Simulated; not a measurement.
# What PBE and r²SCAN cost for CsLiCr2Te2S3

The system is a crystal of composition CsLiCr2Te2S3. A run at the r²SCAN level (9 atoms, 6×6×6 k mesh) needed 6.1 min, on 1 thread of an Intel Xeon Platinum 8488C (Sapphire Rapids). Every run below took under ten minutes.

Cell: 9 atoms, space group R32, edges of 7.875 Å, angles of 49.9°, 29.18 Å³ per atom. Single points with forces, stress and populations, computed with an electronic-structure code. Settings: spin-polarised. Hardware for each run: 1 thread of an Intel Xeon Platinum 8488C (Sapphire Rapids).
- PBE (plane waves to 420 eV with PAW; 3×3×3 mesh): 46 s; no gap, pressure 0.0 GPa, largest force 0.006 eV/Å, net moment 4.00 μB
- r²SCAN (plane waves to 500 eV with PAW; 6×6×6 mesh): 6.1 min; no gap, pressure 0.2 GPa, largest force 0.229 eV/Å, net moment 4.00 μB

No ratio is drawn from the two times, since the runs differ in settings.

The r²SCAN run was launched with `dft run input.yaml --threads 1 --pin off --max-ram 2816MiB --backend cpu --events-out ev --progress --plain --runs-dir out`.

Times are wall-clock times, each measured once on a shared host, where other jobs can slow it. The times of the program are those of a development build of December 2026. With spin, its times can include a search for a lower state. Some runs may not have reached the lowest state. The results hold for the settings shown, and need not be converged.
